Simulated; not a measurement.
# C5H4N2OS at 2 levels of theory: results, times and hardware

C5H4N2OS (SMILES COc1cc(C#N)ns1) has 13 atoms, and is taken here as neutral and with spin multiplicity 1. A run at the r²SCAN-D4/def2-SVP level (150 basis functions) finished in 1.9 s, on 4 threads of an Arm Neoverse V2. Every run below took under ten seconds.

Neighbour distances include: N–S 1.62 Å, C–S 1.74 Å, C–O 1.34 to 1.42 Å, C–N 1.15 to 1.32 Å. Single points, computed with an electronic-structure code. Each one ran with 4 threads of an Arm Neoverse V2.

| Method | Basis | Energy (hartree) | Wall time | Notes |
| --- | --- | --- | --- | --- |
| r²SCAN-D4 | def2-SVP (150 functions) | −775.16403 | 1.9 s | no search from other starts |
| HF | STO-3G (53 functions) | −763.80296 | 0.22 s |  |

No cost ratio is given, since the runs differ in settings.

The r²SCAN-D4/def2-SVP run was launched with `dft run input.yaml --threads 4 --pin off --max-ram 7830MiB --events-out events.jsonl --progress --plain --runs-dir runs`.

Times are wall-clock times, each measured once on a shared host, where other jobs can slow it. The times of the program are those of a development build of December 2026. Unless noted, its times include a search for a lower state from other starts. The results hold for the settings shown, and need not be converged.
